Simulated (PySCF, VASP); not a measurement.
# ZnBr2: results and run times by method

The system is ZnBr2 in a periodic box. A run at the G₀W₀@PBE0 level (3 atoms, 1×1×1 k mesh) needed 2.1 min in PySCF, on 2 threads of an Intel Xeon at 2.7 GHz, building on an earlier run.

Cell: 3 atoms, edges of 11.000, 13.000 and 11.000 Å, angles of 90°. Single points, run with PySCF 2.14.0. Settings: Gaussian basis pob-tzvp-rev2 (all-electron); a 1×1×1 k mesh; no spin polarisation; integrals read from an earlier run. Hardware for each run: 2 threads of an Intel Xeon at 2.7 GHz.

| Method | Gap (eV) | Correlation energy (eV/atom) | Wall time | Notes |
| --- | --- | --- | --- | --- |
| RPA@PBE | – | −13.676 | 87 s | 23 frozen bands; time includes a second solve with a finite-size correction |
| G₀W₀@PBE0 | 11.84 | – | 2.1 min | 23 frozen bands |

No cost ratio is given, because of a start from an earlier run. The 11.84 eV of G₀W₀@PBE0 is a quasiparticle gap; its starting point has 7.42 eV.

Starting cell: 3 atoms, edges of 11.000, 13.000 and 11.000 Å, angles of 90°. Its atoms' positions may differ from those above. Relaxation of the atoms, run with VASP 6.6.1. Settings: plane waves to 520 eV with PAW (Br, Zn); a 1×1×1 k mesh; no spin polarisation. SCAN-D3(BJ) result: gap 5.23 eV.

The G₀W₀@PBE0 run was launched with `OMP_NUM_THREADS=2 python -u run.py > log`.

Times are wall-clock times, each measured once on a shared host, where other jobs can slow it. Gaps lie between the cell's highest filled and lowest empty level on the k mesh. The results hold for the settings shown, and need not be converged.
